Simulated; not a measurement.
# What PBEsol and HSE06 cost for Si25O48

The system is a supercell of composition Si25O48 with a charge of +3 per cell. A run at the HSE06 level (73 atoms, 1×1×1 shifted k mesh) finished in 37 s, on one NVIDIA GB300 GPU and 8 threads of an Arm Neoverse V2. Every run below took under a minute.

Cell: 73 atoms, edges of 9.902, 9.902 and 10.886 Å, angles of 90°, 90° and 120°, 12.66 Å³ per atom. Single point with forces, populations and analysis of states, run with an electronic-structure code. Settings: plane waves to 420 eV with PAW; a 1×1×1 shifted k mesh; spin-polarised; symmetry off. HSE06 took 37 s on one NVIDIA GB300 GPU and 8 threads of an Arm Neoverse V2. Result: gap 2.61 eV, largest force 0.409 eV/Å, net moment 1.00 μB.

Starting cell: 73 atoms, edges of 9.902, 9.902 and 10.886 Å, angles of 90°, 90° and 120°, 12.66 Å³ per atom. Its atoms' positions may differ from those above. Relaxation of the atoms, run with an electronic-structure code. Further output: populations. Settings: plane waves to 420 eV with PAW; a 1×1×1 shifted k mesh; spin-polarised; symmetry off. PBEsol took 21 s on one NVIDIA GB300 GPU and 8 threads of an Arm Neoverse V2. Result: gap 1.12 eV, net moment 1.00 μB.

The HSE06 run was launched with `dft run in.yaml --threads 8 --pin off --max-ram 118750MiB --runs-dir r --events-out ev --progress --plain --backend cuda --devices 0,`.

Times are wall-clock times, each measured once on a host shared with other jobs, which makes it rough. Other jobs may have used the GPU too. The times of the program are those of a development build of December 2026. With spin, its times can include a search for a lower state. Gaps lie between the cell's highest filled and lowest empty level on the k mesh. The 1×1×1 mesh is coarse, and a denser one would cost more. The results hold for the settings shown, and need not be converged.
